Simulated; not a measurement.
# What r²SCAN and CCSD(T) cost for ZnGeNH2Cl

ZnGeNH2Cl has 6 atoms, and is taken here as neutral and with spin multiplicity 1. A run at the CCSD(T)/def2-SVP level (105 basis functions) needed 6.9 s, on 2 threads of an Intel Xeon 6975P-C (Granite Rapids). Every run below took under ten seconds.

Neighbour distances include: Ge–Cl 2.36 Å, Zn–Cl 2.64 Å, Ge–N 1.79 Å, Zn–N 1.91 Å. Single points, computed with an electronic-structure code. Each one ran with 2 threads of an Intel Xeon 6975P-C (Granite Rapids).
- PBE0 (def2-TZVPD, 206 functions; also forces): 5.7 s; energy −4371.93869 hartree, HOMO–LUMO gap 5.40 eV, dipole 2.92 D
- MP2 (def2-TZVPP, 213 functions; 20 frozen orbitals): 4.2 s; energy −4369.86266 hartree, correlation energy −1.47414 hartree
- CCSD(T) (def2-SVP, 105 functions; 20 frozen orbitals): 6.9 s; energy −4368.56375 hartree, correlation energy −0.90782 hartree

No ratio to PBE0/def2-TZVPD is drawn for MP2/def2-TZVPP or CCSD(T)/def2-SVP, since the runs differ in settings.

Another geometry was used too. Neighbour distances include: Ge–Cl 2.30 Å, Zn–Cl 2.39 Å, Ge–N 1.76 Å, Zn–N 1.92 Å. Single point, computed with an electronic-structure code. Settings: def2-SVP (105 functions); no search from other starts. r²SCAN-D4 took 1.0 s on 2 threads of an Intel Xeon 6975P-C (Granite Rapids). Result: energy −4371.84372 hartree, HOMO–LUMO gap 3.90 eV.

The CCSD(T)/def2-SVP run was launched with `dft run input.yaml --threads 2 --pin off --max-ram 4350MiB --events-out events.jsonl --progress --plain --runs-dir runs`.

Times are wall-clock times, each measured once on a shared host, where other jobs can slow it. The times of the program are those of a development build of December 2026. Unless noted, its times include a search for a lower state from other starts. Results belong to these settings; their convergence is not shown here.
